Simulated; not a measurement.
# The cost of calculations on C2H5CuOSi

C2H5CuOSi has 10 atoms, and is taken here as neutral and with spin multiplicity 1. A run at the r²SCAN-D4/def2-SVP level (116 basis functions) took 3.9 s, on 2 threads of an Arm Neoverse V1. Every run below took under ten seconds.

Neighbour distances include: Cu–Si 2.26 Å, Si–O 1.63 Å, C–O 1.35 Å, C–C 1.32 Å. Single points, run with an electronic-structure code. Each run used 2 threads of an Arm Neoverse V1.

| Method | Basis | Energy (hartree) | Wall time | Notes |
| --- | --- | --- | --- | --- |
| r²SCAN-D4 | def2-SVP (116 functions) | −2083.83886 | 3.9 s | no search from other starts |
| HF | STO-3G (47 functions) | −2057.39623 | 1.9 s |  |

No cost ratio is given, since the runs differ in settings.

The r²SCAN-D4/def2-SVP run was launched with `dft run input.yaml --threads 2 --pin off --max-ram 4350MiB --events-out events.jsonl --progress --plain --runs-dir runs`.

Each time is the wall time of a single run on a host shared with other jobs, which makes it rough. The program was a development build of December 2026, and later builds may differ in speed. Unless noted, its times include a search for a lower state from other starts. The results hold for the settings shown, and need not be converged.
